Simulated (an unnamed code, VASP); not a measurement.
# How long does HSE06 take for PoF2?

The system is a crystal of composition PoF2. A run at the HSE06 level (3 atoms, 6×6×6 k mesh) needed 1.9 min in the unnamed code, on 2 threads of an Intel Xeon Platinum 8175M (Skylake).

Cell: 3 atoms, space group Fm-3m, edges of 4.266 Å, angles of 60°, 18.30 Å³ per atom. Single points with forces and stress, computed with the unnamed code. Settings: plane waves to 600 eV with PAW; no spin polarisation. Each run used 2 threads of an Intel Xeon Platinum 8175M (Skylake).

| Method | k mesh | Gap (eV) | Pressure (GPa) | Wall time | Notes |
| --- | --- | --- | --- | --- | --- |
| PBE | 10×10×10 | none | 0.0 | 3.9 s |  |
| r²SCAN | 10×10×10 | none | −2.3 | 8.8 s | also populations and fields on a grid |
| HSE06 | 6×6×6 | none | −3.0 | 1.9 min | also populations and fields on a grid |

No ratio to PBE is drawn for r²SCAN or HSE06, since the runs differ in settings.

The cell is the same as above. Single points, run with VASP 6.6.1. Settings: no spin polarisation.

| Method | Basis | k mesh | Gap (eV) | Pressure (GPa) |
| --- | --- | --- | --- | --- |
| PBE | PAW (F, Po_d), 600 eV | 6×6×6 | none | −0.4 |
| r²SCAN | PAW (F, Po_d), 660 eV | 10×10×10 | none | −2.6 |
| HSE06 | PAW (F, Po_d), 520 eV | 6×6×6 | none | −3.4 |

The HSE06 (unnamed code) run was launched with `dft run input.yaml --threads 2 --pin off --max-ram 3072MiB --backend cpu --events-out ev --progress --plain --runs-dir out`.

Each time is the wall time of a single run on a shared host, where other jobs can slow it. The unnamed code was a development build of December 2026, and later builds may differ in speed. The results hold for the settings shown, and need not be converged.
